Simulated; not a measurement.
BeNH2: results and run times by method

BeNH2 has 4 atoms, and is taken here as neutral and with spin multiplicity 2. A run at the CCSD(T)/def2-QZVPP level (153 basis functions) needed 91 s, on 4 threads of an Arm Neoverse V2.

Neighbour distances: Be–N 1.67 Å, N–H 1.02 Å, Be–H 1.46 Å. Single points, run with an electronic-structure code. Settings: def2-QZVPP (153 functions); unrestricted.

Method   Energy (hartree)  Correlation energy (hartree)  Wall time  Hardware                    Notes
BLYP     −70.57375         –                             17 s       1 thread, Arm Neoverse V2
PBE      −70.48927         –                             15 s       1 thread, Arm Neoverse V2
B97M-V   −70.59797         –                             46 s       1 thread, Arm Neoverse V2
r²SCAN   −70.54456         –                             7.5 s      1 thread, Arm Neoverse V2
HF       −70.14245         –                             11 s       1 thread, Arm Neoverse V2
B3LYP    −70.59723         –                             4.6 s      1 thread, Arm Neoverse V2
PBE0     −70.48773         –                             4.8 s      1 thread, Arm Neoverse V2
ωB97M-V  −70.54638         –                             21 s       1 thread, Arm Neoverse V2
B2PLYP   −70.52230         –                             24 s       1 thread, Arm Neoverse V2   2 frozen orbitals
CCSD(T)  −70.42737         −0.28579                      91 s       4 threads, Arm Neoverse V2  2 frozen orbitals

No ratio to PBE is drawn for the higher levels, because of different hardware or searches for a lower state. ⟨S²⟩ of the unrestricted determinant reaches 1.67, against 0.75 for a pure spin state.

The CCSD(T) run was launched with:
    dft run in.yaml --threads 4 --pin off --events-out ev --progress --plain --max-ram 9574MiB

Times are wall-clock times, each measured once on a host shared with other jobs, which makes it rough. The program was a development build of December 2026, and later builds may differ in speed. Unless noted, its times include a search for a lower state from other starts. The results hold for the settings shown, and need not be converged.
